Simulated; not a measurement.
# CH3ClGeSi at 2 levels of theory: results, times and hardware

CH3ClGeSi (SMILES C[Si]#[Ge][Cl]) has 7 atoms, and is taken here as neutral and with spin multiplicity 1. A run at the r²SCAN-D4/def2-SVP level (97 basis functions) needed 1.9 s, on 2 threads of an Arm Neoverse V1. Every run below took under ten seconds.

Neighbour distances: Ge–Cl 2.23 Å, Ge–Si 2.27 Å, Si–C 1.92 Å, C–H 1.09 Å. Single points, computed with an electronic-structure code. Each one ran with 2 threads of an Arm Neoverse V1.

| Method | Basis | Energy (hartree) | Wall time | Notes |
| --- | --- | --- | --- | --- |
| r²SCAN-D4 | def2-SVP (97 functions) | −2865.95553 | 1.9 s | no search from other starts |
| HF | STO-3G (44 functions) | −2830.99782 | 0.26 s |  |

No cost ratio is given, since the runs differ in settings.

The r²SCAN-D4/def2-SVP run was launched with `dft run input.yaml --threads 2 --pin off --max-ram 4350MiB --events-out events.jsonl --progress --plain --runs-dir runs`.

Each time is the wall time of a single run on a shared host, where other jobs can slow it. The program was a development build of December 2026, and later builds may differ in speed. Unless noted, its times include a search for a lower state from other starts. The results hold for the settings shown, and need not be converged.
